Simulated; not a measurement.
# What r²SCAN and CCSD(T) cost for CBr3Cl

CBr3Cl (SMILES Cl[C-](Br)[Br+]Br) has 5 atoms, and is taken here as neutral and with spin multiplicity 1. A run at the CCSD(T)/def2-SVP level (128 basis functions) finished in 50 s, on 2 threads of an Arm Neoverse V2.

Neighbour distances: Br–Br 2.71 Å, C–Br 1.88 to 1.90 Å, C–Cl 1.73 Å. Single points, computed with an electronic-structure code. Each run used 2 threads of an Arm Neoverse V2.
- PBE0 (def2-TZVPD, 254 functions; also forces): 22 s; energy −8219.62257 hartree, HOMO–LUMO gap 2.70 eV, dipole 5.98 D
- MP2 (def2-TZVPP, 217 functions; 33 frozen orbitals): 31 s; energy −8215.70890 hartree, correlation energy −1.21542 hartree
- CCSD(T) (def2-SVP, 128 functions; 33 frozen orbitals): 50 s; energy −8214.37871 hartree, correlation energy −1.04493 hartree

No ratio to PBE0/def2-TZVPD is drawn for MP2/def2-TZVPP or CCSD(T)/def2-SVP, since the runs differ in settings.

Another geometry was used too. Neighbour distances: Br–Br 2.64 Å, C–Br 1.84 to 1.88 Å, C–Cl 1.70 Å. Single point, run with an electronic-structure code. Settings: def2-SVP (128 functions); no search from other starts. r²SCAN-D4 took 3.3 s on 2 threads of an Arm Neoverse V2. Result: energy −8219.50744 hartree.

The CCSD(T)/def2-SVP run was launched with `dft run input.yaml --threads 2 --pin off --max-ram 4350MiB --events-out events.jsonl --progress --plain --runs-dir runs`.

Each time is the wall time of a single run on a shared host, where other jobs can slow it. The times of the program are those of a development build of December 2026. Unless noted, its times include a search for a lower state from other starts. Results belong to these settings; their convergence is not shown here.
